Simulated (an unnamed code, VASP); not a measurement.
# What r²SCAN cost for SrHfBr6

The system is a crystal of composition SrHfBr6. A relaxation of cell and atoms at the r²SCAN+rVV10 level (8 atoms, 4×4×4 k mesh) needed 37 s in the unnamed code, on 4 threads of an Intel Xeon 6975P-C (Granite Rapids).

Starting cell: 8 atoms, space group R-3, edges of 7.496 Å, angles of 54.7°, 32.66 Å³ per atom. Relaxation of cell and atoms, run with the unnamed code. Further output: fields on a grid. Settings: plane waves to 500 eV with PAW; a 4×4×4 k mesh; no spin polarisation. r²SCAN+rVV10 took 37 s on 4 threads of an Intel Xeon 6975P-C (Granite Rapids). Result: relaxed volume 32.61 Å³/atom, gap 3.59 eV.

The cell is the same as at the start above. Single point with forces and stress, computed with VASP 6.6.1. Settings: plane waves to 520 eV with PAW (Br, Hf_pv, Sr_sv); a 4×4×4 k mesh; no spin polarisation; PBEsol with 1 MPI rank on an AMD EPYC (Zen 5). Result: gap 3.13 eV, pressure −0.1 GPa, largest force 0.067 eV/Å.

The r²SCAN+rVV10 run was launched with `dft run input.yaml --threads 4 --pin off --max-ram 4608MiB --backend cpu --events-out ev --progress --plain --runs-dir out`.

Times are wall-clock times, each measured once on a host shared with other jobs, which makes it rough. The times of the unnamed code are those of a development build of December 2026. Gaps are read on the k mesh, which can miss the band edges. The results hold for the settings shown, and need not be converged.
